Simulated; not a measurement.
# Zn31CS32: results and run times by method

The system is a supercell of composition Zn31CS32. A run at the HSE06 level (64 atoms, 1×1×1 shifted k mesh) finished in 37 s, on one NVIDIA GB300 GPU and 8 threads of an Arm Neoverse V2. Every run below took under a minute.

Cell: 64 atoms, edges of 10.713 Å, angles of 90°, 19.21 Å³ per atom. Single point with forces, populations and analysis of states, run with an electronic-structure code. Settings: plane waves to 420 eV with PAW; a 1×1×1 shifted k mesh; no spin polarisation; symmetry off. HSE06 took 37 s on one NVIDIA GB300 GPU and 8 threads of an Arm Neoverse V2. Result: gap 2.59 eV, largest force 0.157 eV/Å.

Starting cell: 64 atoms, edges of 10.713 Å, angles of 90°, 19.21 Å³ per atom. Its atoms' positions may differ from those above. Relaxation of the atoms, run with an electronic-structure code. Further output: populations. Settings: plane waves to 420 eV with PAW; a 1×1×1 shifted k mesh; no spin polarisation; symmetry off. PBEsol took 6.2 s on one NVIDIA GB300 GPU and 8 threads of an Arm Neoverse V2. Result: gap 1.78 eV.

The HSE06 run was launched with `dft run in.yaml --threads 8 --pin off --max-ram 118750MiB --runs-dir r --events-out ev --progress --plain --backend cuda --devices 0,`.

Times are wall-clock times, each measured once on a shared host, where other jobs can slow it. Other jobs may have used the GPU too. The program was a development build of December 2026, and later builds may differ in speed. Gaps lie between the cell's highest filled and lowest empty level on the k mesh. Results belong to these settings; their convergence is not shown here.
